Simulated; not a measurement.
# CH5FOSi2 at 8 levels of theory: results, times and hardware

CH5FOSi2 (SMILES FC1O[SiH]1[SiH3]) has 10 atoms, and is taken here as neutral and with spin multiplicity 1. A run at the CCSD(T)/def2-TZVPP level (247 basis functions) needed 2.2 min, on 4 threads of an Arm Neoverse V2. Every run below took under five minutes.

Neighbour distances include: Si–Si 2.33 Å, Si–O 1.70 Å, Si–C 1.83 Å, C–F 1.36 Å. Single points, run with an electronic-structure code. Each one ran with 4 threads of an Arm Neoverse V2.

| Method | Basis | Energy (hartree) | Correlation energy (hartree) | HOMO–LUMO gap (eV) | Dipole (D) | Wall time | Notes |
| --- | --- | --- | --- | --- | --- | --- | --- |
| PBE-D4 | def2-TZVPP (247 functions) | −794.73500 | – | 4.16 | 2.13 | 2.3 s | also forces |
| r²SCAN-D4 | def2-TZVPP (247 functions) | −795.09926 | – | 4.56 | 2.25 | 4.3 s | also forces |
| PBE0-D4 | def2-TZVPP (247 functions) | −794.78950 | – | 6.22 | – | 2.9 s |  |
| ωB97M-V | def2-TZVPP (247 functions) | −795.13770 | – | 10.23 | 2.56 | 11 s | also forces |
| ωB97X-V | def2-TZVPP (247 functions) | −795.08811 | – | 10.58 | – | 7.0 s |  |
| B2PLYP | def2-TZVPP (247 functions) | −794.86869 | – | – | – | 5.0 s | 13 frozen orbitals |
| MP2 | def2-QZVPP (461 functions) | −794.01296 | −0.96031 | – | – | 18 s | 13 frozen orbitals |
| CCSD(T) | def2-TZVPP (247 functions) | −793.98932 | −0.96457 | – | – | 2.2 min | 13 frozen orbitals |

With matching settings and hardware, r²SCAN-D4/def2-TZVPP took about 1.9 times as long as PBE-D4/def2-TZVPP, and ωB97M-V/def2-TZVPP about 4.7 times. No ratio to PBE-D4/def2-TZVPP is drawn for the other higher levels, since the runs differ in settings.

The CCSD(T)/def2-TZVPP run was launched with `dft run in.yaml --threads 4 --pin off --events-out ev --progress --plain --max-ram 10444MiB`.

Each time is the wall time of a single run on a host shared with other jobs, which makes it rough. The times of the program are those of a development build of December 2026. Unless noted, its times include a search for a lower state from other starts. The results hold for the settings shown, and need not be converged.
